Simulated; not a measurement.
# The cost of calculations on CH7BrSi2

CH7BrSi2 (SMILES [SiH3]C[SiH2]Br) has 11 atoms, and is taken here as neutral and with spin multiplicity 1. A run at the CCSD(T)/def2-TZVPP level (261 basis functions) needed 3.7 min, on 4 threads of an Arm Neoverse V1.

Neighbour distances: Si–Br 2.23 Å, Si–C 1.86 to 1.88 Å, Si–H 1.48 to 1.49 Å, C–H 1.09 Å. Single points, run with an electronic-structure code. Each run used 4 threads of an Arm Neoverse V1.

| Method | Basis | Energy (hartree) | Correlation energy (hartree) | HOMO–LUMO gap (eV) | Dipole (D) | Wall time | Notes |
| --- | --- | --- | --- | --- | --- | --- | --- |
| PBE-D4 | def2-TZVPP (261 functions) | −3194.79577 | – | 5.89 | 1.35 | 3.1 s | also forces |
| r²SCAN-D4 | def2-TZVPP (261 functions) | −3195.45263 | – | 6.54 | 1.42 | 6.0 s | also forces |
| B3LYP-D4 | def2-TZVPP (261 functions) | −3195.63843 | – | 7.56 | 1.42 | 6.5 s | also forces |
| PBE0-D4 | def2-TZVPP (261 functions) | −3194.95751 | – | 8.00 | – | 4.0 s |  |
| ωB97X-V | def2-TZVPP (261 functions) | −3195.21025 | – | 12.39 | – | 11 s |  |
| B2PLYP | def2-TZVPP (261 functions) | −3194.87633 | – | – | – | 7.0 s | 20 frozen orbitals |
| MP2 | def2-QZVPP (496 functions) | −3193.44689 | −1.05371 | – | – | 30 s | 20 frozen orbitals |
| CCSD(T) | def2-TZVPP (261 functions) | −3193.11016 | −0.78645 | – | – | 3.7 min | 20 frozen orbitals |

On like hardware and at like settings, r²SCAN-D4/def2-TZVPP took about 2.0 times as long as PBE-D4/def2-TZVPP, and B3LYP-D4/def2-TZVPP about 2.1 times. No ratio to PBE-D4/def2-TZVPP is drawn for the other higher levels, since the runs differ in settings.

The CCSD(T)/def2-TZVPP run was launched with `dft run in.yaml --threads 4 --pin off --events-out ev --progress --plain --max-ram 10444MiB`.

Each time is the wall time of a single run on a host shared with other jobs, which makes it rough. The program was a development build of December 2026, and later builds may differ in speed. Unless noted, its times include a search for a lower state from other starts. Results belong to these settings; their convergence is not shown here.
